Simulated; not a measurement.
# AlSiH4Se: results and run times by method

AlSiH4Se has 7 atoms, and is taken here with a charge of +1 and with spin multiplicity 1. A run at the CCSD(T)/def2-TZVPP level (188 basis functions) finished in 46 s, on 2 threads of an Intel Xeon Platinum 8259CL (Cascade Lake).

Neighbour distances: Si–Se 2.46 Å, Al–Si 2.81 Å, Se–H 1.47 Å, Si–H 1.49 to 1.50 Å. Single points, run with an electronic-structure code. Settings: def2-TZVPP (188 functions). Each run used 2 threads of an Intel Xeon Platinum 8259CL (Cascade Lake).
- PBE-D4: 2.2 s; energy −2934.95977 hartree
- r²SCAN-D4: 4.1 s; energy −2935.52806 hartree
- B3LYP-D4: 3.3 s; energy −2935.69720 hartree
- PBE0-D4: 3.4 s; energy −2935.08500 hartree, HOMO–LUMO gap 3.85 eV
- ωB97M-V: 10 s; energy −2935.42178 hartree
- CCSD(T) (19 frozen orbitals): 46 s; energy −2933.28106 hartree, correlation energy −0.51043 hartree

With matching settings and hardware, r²SCAN-D4 took about 1.9 times as long as PBE-D4, ωB97M-V about 4.6 times and CCSD(T) about 21 times.

The CCSD(T) run was launched with `dft run in.yaml --threads 2 --pin off --events-out ev --progress --plain --max-ram 4352MiB`.

Times are wall-clock times, each measured once on a host shared with other jobs, which makes it rough. The program was a development build of December 2026, and later builds may differ in speed. Unless noted, its times include a search for a lower state from other starts. Results belong to these settings; their convergence is not shown here.
